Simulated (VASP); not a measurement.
# Au2Sb: results and run times by method

The system is a crystal of composition Au2Sb. A run at the r²SCAN level (3 atoms, 7×7×6 k mesh) finished in 6.2 min in VASP, with 1 MPI rank on an Intel Xeon.

Starting cell: 3 atoms, space group I4/mmm, edges of 4.483 Å, angles of 126°, 126° and 79.9°, 18.99 Å³ per atom. Relaxation of cell and atoms, computed with VASP 6.6.1. Settings: plane waves to 500 eV with PAW (Au, Sb); a 6×6×6 k mesh; no spin polarisation. PBE took 15 min with 1 MPI rank on an Intel Xeon. Result: relaxed volume 21.14 Å³/atom, no gap.

Another cell: 3 atoms, space group I4/mmm, edges of 3.734, 3.734 and 5.247 Å, angles of 69.2°, 69.2° and 90°, 21.07 Å³ per atom. Single point with forces and stress, computed with VASP 6.6.1. Settings: plane waves to 550 eV with PAW (Au, Sb); a 7×7×6 k mesh; no spin polarisation; symmetry off. r²SCAN took 6.2 min with 1 MPI rank on an Intel Xeon. Result: no gap, pressure −4.1 GPa, largest force 0.069 eV/Å.

The time of r²SCAN includes a first step with PBE, which took 82 s.

Each step of the r²SCAN run was launched with `mpirun -np 1 vasp_std > vasp.out`.

Each time is the wall time of a single run on a shared host, where other jobs can slow it. Results belong to these settings; their convergence is not shown here.
